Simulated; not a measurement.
# What BLYP and CCSD(T) cost for C4H4F6O

C4H4F6O (SMILES FCC(F)(F)OC(F)(F)CF) has 15 atoms, and is taken here as neutral and with spin multiplicity 1. A run at the CCSD(T)/def2-TZVPP level (397 basis functions) needed 30 s, on one NVIDIA H100 GPU and 4 threads of an AMD EPYC 7R13 (Zen 3). Every run below took under a minute.

Neighbour distances: C–F 1.34 to 1.36 Å, C–O 1.38 Å, C–C 1.52 Å, C–H 1.09 Å. Single points, run with an electronic-structure code. Each one ran with one NVIDIA H100 GPU and 4 threads of an AMD EPYC 7R13 (Zen 3).

| Method | Basis | Energy (hartree) | Correlation energy (hartree) | HOMO–LUMO gap (eV) | Dipole (D) | Wall time | Notes |
| --- | --- | --- | --- | --- | --- | --- | --- |
| BLYP-D4 | def2-TZVPP (397 functions) | −829.37661 | – | 8.36 | – | 3.6 s |  |
| revPBE-D4 | def2-TZVPP (397 functions) | −829.23129 | – | 8.36 | – | 4.7 s |  |
| B97M-V | def2-TZVPP (397 functions) | −829.24193 | – | 9.30 | – | 6.5 s |  |
| r²SCAN-D4 | def2-TZVPP (397 functions) | −829.11661 | – | 9.23 | 1.28 | 5.5 s | also forces |
| CAM-B3LYP-D4 | def2-TZVPP (397 functions) | −829.25847 | – | 13.64 | – | 6.5 s |  |
| HSE06-D4 | def2-TZVPP (397 functions) | −828.62463 | – | 10.41 | – | 10 s |  |
| PBE0-D4 | def2-TZVPP (397 functions) | −828.66044 | – | 11.20 | – | 4.7 s |  |
| B2PLYP | def2-TZVPP (397 functions) | −828.97764 | – | – | – | 9.5 s | 11 frozen orbitals |
| MP2 | def2-QZVPP (747 functions) | −828.26211 | −2.56664 | – | – | 7.0 s | 11 frozen orbitals |
| RPA@PBE | def2-TZVPP (397 functions) | −829.09770 | −3.57695 | – | – | 3.9 s | 11 frozen orbitals |
| CCSD(T) | def2-TZVPP (397 functions) | −828.12576 | −2.46580 | – | – | 30 s | 11 frozen orbitals |

No ratio to BLYP-D4/def2-TZVPP is drawn for the higher levels, because of different settings or a GPU on a shared host.

The CCSD(T)/def2-TZVPP run was launched with `dft run in.yaml --threads 4 --pin off --events-out ev --progress --plain --max-ram 66560MiB --backend cuda --devices 0, --max-vram 37GiB`.

Times are wall-clock times, each measured once on a host shared with other jobs, which makes it rough. Other jobs may have used the GPU too. The program was a development build of December 2026, and later builds may differ in speed. Unless noted, its times include a search for a lower state from other starts. Results belong to these settings; their convergence is not shown here.
